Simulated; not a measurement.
# What BLYP and B3LYP cost for BNH6O2

BNH6O2 has 10 atoms, and is taken here as neutral and with spin multiplicity 1. A geometry optimisation at the B3LYP-D4/6-31G* level (72 basis functions) took 73 s, on 1 thread of an Arm Neoverse N1.

Neighbour distances at the start include: B–O 1.38 Å, B–N 1.48 Å, O–H 0.97 Å, N–H 1.01 Å. No bond of normal length joins BNH4O2 and H2, which come within 2.24 Å. Geometry optimisation, run with an electronic-structure code. Settings: 6-31G* (72 functions). B3LYP-D4 took 73 s on 1 thread of an Arm Neoverse N1. Result: energy −233.77250 hartree, dipole 1.45 D.

Neighbour distances at the start include: B–O 1.39 to 1.40 Å, B–N 1.43 Å, O–H 0.97 Å, N–H 1.02 Å. No bond of normal length joins BNH4O2 and H2, which come within 2.22 Å. Geometry optimisation, computed with an electronic-structure code. Settings: def2-mTZVP (104 functions). BLYP-D4 took 43 s on 2 threads of an Arm Neoverse V2. Result: energy −233.80984 hartree, dipole 3.87 D.

The B3LYP-D4/6-31G* run was launched with `dft run input.yaml --threads 1 --pin off --max-ram 2048MiB --backend cpu --events-out ev --progress --plain --runs-dir out`.

Times are wall-clock times, each measured once on a host shared with other jobs, which makes it rough. The times of the program are those of a development build of December 2026. Unless noted, its times include a search for a lower state from other starts. Results belong to these settings; their convergence is not shown here.
